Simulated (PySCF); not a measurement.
# What OPBE and PBE0 cost for C4H5N2

C4H5N2 (SMILES Cc1cn[c][nH]1) has 11 atoms, and is taken here as neutral and with spin multiplicity 2. A run at the PBE0-D3(BJ)/def2-TZVP level (216 basis functions) took 36 s in PySCF, on 1 thread of an Arm Neoverse N1.

Neighbour distances: C–N 1.27 to 1.39 Å, C–C 1.38 to 1.48 Å, N–H 1.01 Å, C–H 1.09 to 1.10 Å. Single points, run with PySCF 2.14.0 (with in-house routines). Settings: def2-TZVP (216 functions); unrestricted; density fitting. Each one ran with 1 thread of an Arm Neoverse N1.
- OPBE: 44 s; energy −264.83667 hartree, dipole 3.91 D
- M06: 80 s; energy −264.75284 hartree, dipole 3.98 D
- PBE0-D3(BJ): 36 s; energy −264.64322 hartree, dipole 4.05 D

On like hardware and at like settings, PBE0-D3(BJ) took about 0.82 times as long as OPBE. A ratio under one can come from fewer iterations or a quieter host. No ratio to OPBE is drawn for M06, since the runs differ in settings.

Times are wall-clock times, each measured once on a host shared with other jobs, which makes it rough. Results belong to these settings; their convergence is not shown here.
